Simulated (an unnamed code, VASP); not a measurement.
# How long does r²SCAN take for Cs9?

The system is a slab of composition Cs9. A run at the r²SCAN level (9 atoms, 7×7×1 k mesh) took 2.1 h in VASP, with 1 MPI rank on an AMD EPYC (Zen 5).

Starting cell: 9 atoms, edges of 6.150, 6.150 and 44.598 Å, angles of 90°. Relaxation of the atoms, computed with the unnamed code. Settings: plane waves to 420 eV with PAW (an earlier set); a 7×7×1 k mesh; no spin polarisation; PBE. Result: no gap.

Another structure of this composition: 9 atoms, edges of 6.264, 6.264 and 45.057 Å, angles of 90°. Single point with forces and stress, run with VASP 6.6.1. Settings: plane waves to 440 eV with PAW (Cs_sv); a 7×7×1 k mesh; no spin polarisation. r²SCAN took 2.1 h with 1 MPI rank on an AMD EPYC (Zen 5). Result: no gap, largest force 0.024 eV/Å.

The time of r²SCAN includes a first step with PBE, which took 21 min.

Each step of the r²SCAN run was launched with `mpirun -np 1 vasp_std > vasp.out`.

Each time is the wall time of a single run on a host shared with other jobs, which makes it rough. The unnamed code was a development build of December 2026. The results hold for the settings shown, and need not be converged.
